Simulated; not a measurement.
# How long does HSE06 take for HfMo2?

The system is a crystal of composition HfMo2. A run at the HSE06-D3(BJ) level (3 atoms, 5×5×5 k mesh) finished in 38 s, on 2 threads of an AMD EPYC 9R45 (Zen 5). Every run below took under ten minutes.

Starting cell: 3 atoms, space group Fmmm, edges of 7.196, 6.972 and 2.899 Å, angles of 82.6°, 73.9° and 23.5°, 17.60 Å³ per atom. Relaxations of cell and atoms, run with an electronic-structure code. Settings: an 18×18×18 k mesh; no spin polarisation.

| Method | Basis | Relaxed volume (Å³/atom) | Gap (eV) | Wall time | Hardware |
| --- | --- | --- | --- | --- | --- |
| PBE | PAW, 420 eV | 17.51 | none | 7.6 min | 1 thread, Intel Xeon Platinum 8375C (Ice Lake) |
| r²SCAN | PAW, 500 eV | 17.31 | none | 4.2 min | 4 threads, Intel Xeon Platinum 8259CL (Cascade Lake) |

No ratio is drawn from the two times, since the runs differ in hardware and settings.

Another cell: 3 atoms, space group Fmmm, edges of 7.752, 7.511 and 3.123 Å, angles of 82.6°, 73.9° and 23.5°, 21.99 Å³ per atom. Single point with fields on a grid and optical spectra, run with an electronic-structure code. Settings: plane waves to 420 eV with PAW; a 5×5×5 k mesh; no spin polarisation. HSE06-D3(BJ) took 38 s on 2 threads of an AMD EPYC 9R45 (Zen 5). Result: no gap.

The HSE06-D3(BJ) run was launched with `dft run input.yaml --threads 2 --pin off --max-ram 5632MiB --backend cpu --events-out ev --progress --plain --runs-dir out`.

Each time is the wall time of a single run on a host shared with other jobs, which makes it rough. The program was a development build of December 2026, and later builds may differ in speed. The results hold for the settings shown, and need not be converged.
